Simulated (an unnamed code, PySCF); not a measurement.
# The cost of calculations on C4H7NO

C4H7NO (SMILES C=CC(=N)OC) has 13 atoms, and is taken here as neutral and with spin multiplicity 1.

Neighbour distances include: C–O 1.36 to 1.41 Å, C–N 1.26 Å, C–C 1.32 to 1.47 Å, N–H 1.01 Å. Single points, run with the unnamed code. Each run used 2 threads of an Intel Xeon at 2.7 GHz.

| Method | Basis | Energy (hartree) | Wall time | Notes |
| --- | --- | --- | --- | --- |
| r²SCAN-D4 | def2-SVP (119 functions) | −286.19282 | 1.8 s | no search from other starts |
| HF | STO-3G (37 functions) | −281.19511 | 0.30 s |  |

No cost ratio is given, since the runs differ in settings.

Another geometry was used too. Neighbour distances include: C–O 1.34 to 1.41 Å, C–N 1.27 Å, C–C 1.32 to 1.47 Å, N–H 1.01 Å. NMR calculation with field gradients and fields on a grid, computed with PySCF 2.14.0 (with in-house routines). Settings: pcSseg-1 (137 functions); density fitting; PBE0. Result: mean C shielding 63.2 ppm, mean H shielding 26.25 ppm, HOMO–LUMO gap 6.56 eV.

The r²SCAN-D4/def2-SVP run was launched with `dft run input.yaml --threads 2 --pin off --max-ram 4350MiB --events-out events.jsonl --progress --plain --runs-dir runs`.

Each time is the wall time of a single run on a shared host, where other jobs can slow it. The times of the unnamed code are those of a development build of December 2026. Unless noted, its times include a search for a lower state from other starts. Results belong to these settings; their convergence is not shown here.
